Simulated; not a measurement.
# The cost of calculations on C2H6BeO

C2H6BeO (SMILES [BeH2-][O+]1CC1) has 10 atoms, and is taken here as neutral and with spin multiplicity 1. A run at the r²SCAN-D4/def2-SVP level (81 basis functions) finished in 2.2 s, on 1 thread of an Arm Neoverse V1.

Neighbour distances include: C–O 1.39 Å, C–C 1.45 Å, Be–O 1.69 Å, C–H 1.08 to 1.09 Å. Single points, run with an electronic-structure code. Each one ran with 1 thread of an Arm Neoverse V1.

| Method | Basis | Energy (hartree) | Wall time | Notes |
| --- | --- | --- | --- | --- |
| r²SCAN-D4 | def2-SVP (81 functions) | −169.47071 | 2.2 s | no search from other starts |
| HF | STO-3G (26 functions) | −166.52685 | 0.16 s |  |

No ratio is drawn from the two times, since the runs differ in settings.

The r²SCAN-D4/def2-SVP run was launched with `dft run input.yaml --threads 1 --pin off --max-ram 2610MiB --events-out events.jsonl --progress --plain --runs-dir runs`.

Each time is the wall time of a single run on a host shared with other jobs, which makes it rough. The program was a development build of December 2026, and later builds may differ in speed. Unless noted, its times include a search for a lower state from other starts. Results belong to these settings; their convergence is not shown here.
